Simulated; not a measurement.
# CH3BFS: results and run times by method

CH3BFS has 7 atoms, and is taken here as neutral and with spin multiplicity 2. A run at the r²SCAN-D4/def2-SVP level (75 basis functions) finished in 9.3 s, on 1 thread of an Intel Xeon at 2.5 GHz (Skylake/Cascade Lake). Every run below took under ten seconds.

Neighbour distances include: C–S 1.80 Å, B–S 2.35 Å, B–F 1.32 Å, B–C 1.58 Å. Single points, computed with an electronic-structure code. Settings: unrestricted. Each one ran with 1 thread of an Intel Xeon at 2.5 GHz (Skylake/Cascade Lake).

| Method | Basis | Energy (hartree) | Wall time | Notes |
| --- | --- | --- | --- | --- |
| r²SCAN-D4 | def2-SVP (75 functions) | −562.44137 | 9.3 s | no search from other starts |
| HF | STO-3G (27 functions) | −554.77053 | 1.4 s |  |

No ratio is drawn from the two times, since the runs differ in settings.

The r²SCAN-D4/def2-SVP run was launched with `dft run input.yaml --threads 1 --pin off --max-ram 2610MiB --events-out events.jsonl --progress --plain --runs-dir runs`.

Each time is the wall time of a single run on a shared host, where other jobs can slow it. The program was a development build of December 2026, and later builds may differ in speed. Unless noted, its times include a search for a lower state from other starts. The results hold for the settings shown, and need not be converged.
